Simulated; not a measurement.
# Timings for GeSiNH3O: HF and r²SCAN

GeSiNH3O (SMILES O=[SiH2].[NH+]#[Ge-]) has 7 atoms, and is taken here as neutral and with spin multiplicity 1. A run at the r²SCAN-D4/def2-SVP level (93 basis functions) needed 1.4 s, on 2 threads of an AMD EPYC 7R43 (Zen 3). Every run below took under ten seconds.

Neighbour distances: Ge–N 1.63 Å, Si–O 1.51 Å, Si–H 1.45 to 1.46 Å, N–H 1.00 Å. No bond of normal length joins GeNH and SiH2O, which come within 2.79 Å. Single points, run with an electronic-structure code. Hardware for each run: 2 threads of an AMD EPYC 7R43 (Zen 3).

| Method | Basis | Energy (hartree) | HOMO–LUMO gap (eV) | Wall time | Notes |
| --- | --- | --- | --- | --- | --- |
| r²SCAN-D4 | def2-SVP (93 functions) | −2497.67089 | 2.77 | 1.4 s | no search from other starts |
| HF | STO-3G (40 functions) | −2466.53148 | – | 0.22 s |  |

No cost ratio is given, since the runs differ in settings.

The r²SCAN-D4/def2-SVP run was launched with `dft run input.yaml --threads 2 --pin off --max-ram 4350MiB --events-out events.jsonl --progress --plain --runs-dir runs`.

Times are wall-clock times, each measured once on a host shared with other jobs, which makes it rough. The program was a development build of December 2026, and later builds may differ in speed. Unless noted, its times include a search for a lower state from other starts. Results belong to these settings; their convergence is not shown here.
